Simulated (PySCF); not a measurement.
# How long does CCSD(T) take for C2H8OSi?

C2H8OSi has 12 atoms, and is taken here as neutral and with spin multiplicity 1. A run at the CCSD(T)/def2-TZVP level (178 basis functions) needed 4.8 min in PySCF, on 2 threads of an Intel Xeon Platinum 8488C (Sapphire Rapids). Every run below took under five minutes.

Neighbour distances: Si–O 1.64 Å, C–C 1.40 Å, Si–H 1.49 to 1.50 Å, C–H 1.08 Å. No bond of normal length joins SiH3O, C2H4 and H, which come within 1.32 Å. The geometry comes from a search for a transition state. Single points, computed with PySCF 2.14.0. Settings: density fitting. Each run used 2 threads of an Intel Xeon Platinum 8488C (Sapphire Rapids).

| Method | Basis | Energy (hartree) | Correlation energy (hartree) | HOMO–LUMO gap (eV) | Dipole (D) | Wall time | Notes |
| --- | --- | --- | --- | --- | --- | --- | --- |
| PBE-D4 | def2-TZVPP (247 functions) | −445.39777 | – | 3.65 | 2.11 | 32 s |  |
| SVWN5 | def2-TZVPP (247 functions) | −443.26956 | – | 3.60 | 2.01 | 22 s |  |
| r²SCAN-D4 | def2-TZVPP (247 functions) | −445.62334 | – | 4.11 | 2.26 | 53 s |  |
| B3LYP-D4 | def2-TZVPP (247 functions) | −445.78066 | – | 5.49 | 2.33 | 18 s |  |
| PBE0-D4 | def2-TZVPP (247 functions) | −445.43228 | – | 5.95 | 2.34 | 18 s |  |
| ωB97M-V | def2-TZVPP (247 functions) | −445.62998 | – | 10.36 | 2.48 | 2.4 min |  |
| PBE-QIDH | def2-TZVPP (247 functions) | −445.31767 | – | – | – | 22 s | 8 frozen orbitals |
| MP2 | def2-TZVPP (247 functions) | −444.90510 | −0.74225 | – | – | 3.3 s | 8 frozen orbitals |
| CCSD(T) | def2-TZVP (178 functions) | −444.95351 | −0.79335 | – | – | 4.8 min | 8 frozen orbitals |

At the same numerical settings on the same kind of machine, ωB97M-V/def2-TZVPP took about 4.6 times as long as PBE-D4/def2-TZVPP, PBE-QIDH/def2-TZVPP about 0.69 times and MP2/def2-TZVPP about 0.11 times. A ratio under one can come from fewer iterations or a quieter host. No ratio to PBE-D4/def2-TZVPP is drawn for CCSD(T)/def2-TZVP, since the runs differ in settings.

The CCSD(T)/def2-TZVP run was launched with `python input.py`.

Times are wall-clock times, each measured once on a shared host, where other jobs can slow it. Results belong to these settings; their convergence is not shown here.
